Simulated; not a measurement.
# The cost of calculations on Ca3Y

The system is a crystal of composition Ca3Y. A relaxation of cell and atoms at the r²SCAN level (4 atoms, 10×10×10 k mesh) needed 1.8 min, on 1 thread of a virtual AMD Turin (Zen 5). Every run below took under five minutes.

Starting cell: 4 atoms, space group Pm-3m, edges of 5.413 Å, angles of 90°, 39.65 Å³ per atom. Relaxations of cell and atoms, computed with an electronic-structure code. Settings: a 10×10×10 k mesh; no spin polarisation.

| Method | Basis | Relaxed volume (Å³/atom) | Gap (eV) | Wall time | Hardware |
| --- | --- | --- | --- | --- | --- |
| PBE | PAW, 420 eV | 39.51 | none | 18 s | 1 thread, Intel Xeon 6975P-C (Granite Rapids) |
| r²SCAN | PAW, 500 eV | 40.31 | none | 1.8 min | 1 thread, virtual AMD Turin (Zen 5) |

No ratio is drawn from the two times, since the runs differ in hardware and settings.

The r²SCAN run was launched with `dft run input.yaml --threads 1 --pin off --max-ram 3072MiB --backend cpu --events-out ev --progress --plain --runs-dir out`.

Times are wall-clock times, each measured once on a shared host, where other jobs can slow it. The program was a development build of December 2026, and later builds may differ in speed. The results hold for the settings shown, and need not be converged.
